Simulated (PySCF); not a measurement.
How long does B3LYP take for C6H9N3O?

C6H9N3O (SMILES CCn1cc(C(C)=O)nn1) has 19 atoms, and is taken here as neutral and with spin multiplicity 1. An NMR calculation at the B3LYP/pcSseg-1 level (215 basis functions) needed 34 s in PySCF, on 1 thread of an Arm Neoverse V2. Every run below took under a minute.

Neighbour distances include: N–N 1.29 to 1.34 Å, C–O 1.21 Å, C–N 1.34 to 1.45 Å, C–C 1.38 to 1.52 Å. NMR calculations, run with PySCF 2.14.0 (with in-house routines). Settings: pcSseg-1 (215 functions); density fitting. Each run used 1 thread of an Arm Neoverse V2.

Method  Mean C shielding (ppm)  Mean H shielding (ppm)  HOMO–LUMO gap (eV)  Wall time  Notes
B3LYP   83.0                    28.20                   5.67                34 s
PBE0    88.3                    27.97                   6.25                36 s       continuum solvent, benzene

No ratio is drawn from the two times, since the runs differ in settings.

Times are wall-clock times, each measured once on a host shared with other jobs, which makes it rough. The results hold for the settings shown, and need not be converged.
